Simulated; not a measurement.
What r²SCAN and CCSD(T) cost for C2BK

C2BK (SMILES [C-]#C[B][K]) has 4 atoms, and is taken here with a charge of −1 and with spin multiplicity 2. A run at the CCSD(T)/def2-SVPD level (87 basis functions) needed 40 s, on 1 thread of an Intel Xeon at 2.5 GHz (Skylake/Cascade Lake). Every run below took under five minutes.

Neighbour distances: K–B 3.08 Å, C–C 1.27 Å, B–C 1.43 Å. Single points, computed with an electronic-structure code. Settings: unrestricted. Hardware for each run: 1 thread of an Intel Xeon at 2.5 GHz (Skylake/Cascade Lake).

Method   Basis                        Energy (hartree)  Correlation energy (hartree)  Wall time  Notes
PBE0     def2-TZVPD (147 functions)   −700.57846        –                             29 s       also forces
MP2      def2-TZVPPD (147 functions)  −700.01420        −0.52892                      86 s       8 frozen orbitals
CCSD(T)  def2-SVPD (87 functions)     −699.71023        −0.41357                      40 s       8 frozen orbitals

No ratio to PBE0/def2-TZVPD is drawn for MP2/def2-TZVPPD or CCSD(T)/def2-SVPD, since the runs differ in settings. The highest filled level lies above zero in at least one run, where the extra charge is then held only by the finite basis.

Another geometry was used too. Neighbour distances: K–B 2.84 Å, C–C 1.28 Å, B–C 1.43 Å. Single point, computed with an electronic-structure code. Settings: def2-SVPD (87 functions); unrestricted; no search from other starts. r²SCAN-D4 took 12 s on 1 thread of an Intel Xeon at 2.5 GHz (Skylake/Cascade Lake). Result: energy −700.58870 hartree.

The CCSD(T)/def2-SVPD run was launched with:
    dft run input.yaml --threads 1 --pin off --max-ram 2610MiB --events-out events.jsonl --progress --plain --runs-dir runs

Times are wall-clock times, each measured once on a host shared with other jobs, which makes it rough. The program was a development build of December 2026, and later builds may differ in speed. Unless noted, its times include a search for a lower state from other starts. The results hold for the settings shown, and need not be converged.
